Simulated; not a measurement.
# Timings for SnSiHClF2: r²SCAN, CCSD(T) and more

SnSiHClF2 (SMILES F[Si](F)(Cl)[SnH]) has 6 atoms, and is taken here as neutral and with spin multiplicity 1. A run at the CCSD(T)/def2-SVP level (95 basis functions) needed 9.0 s, on 1 thread of an Intel Xeon 6975P-C (Granite Rapids). Every run below took under ten seconds.

Neighbour distances: Sn–Si 2.66 Å, Si–Cl 2.07 Å, Si–F 1.62 Å, Sn–H 1.78 Å. Single points, run with an electronic-structure code. Settings: core potential. Each one ran with 1 thread of an Intel Xeon 6975P-C (Granite Rapids).
- MP2 (def2-TZVPP, 210 functions; 16 frozen orbitals): 7.2 s; energy −1162.63647 hartree, correlation energy −1.10254 hartree
- CCSD(T) (def2-SVP, 95 functions; 16 frozen orbitals): 9.0 s; energy −1161.72339 hartree, correlation energy −0.72841 hartree

No cost ratio is given, since the runs differ in settings.

Another geometry was used too. Neighbour distances: Sn–Si 2.63 Å, Si–Cl 2.03 Å, Si–F 1.61 Å, Sn–H 1.79 Å. Single point, run with an electronic-structure code. Settings: def2-SVP (95 functions); no search from other starts; core potential. r²SCAN-D4 took 1.5 s on 1 thread of an Intel Xeon 6975P-C (Granite Rapids). Result: energy −1163.97211 hartree, HOMO–LUMO gap 2.00 eV.

The CCSD(T)/def2-SVP run was launched with `dft run input.yaml --threads 1 --pin off --max-ram 2610MiB --events-out events.jsonl --progress --plain --runs-dir runs`.

Times are wall-clock times, each measured once on a shared host, where other jobs can slow it. The times of the program are those of a development build of December 2026. Unless noted, its times include a search for a lower state from other starts. The results hold for the settings shown, and need not be converged.
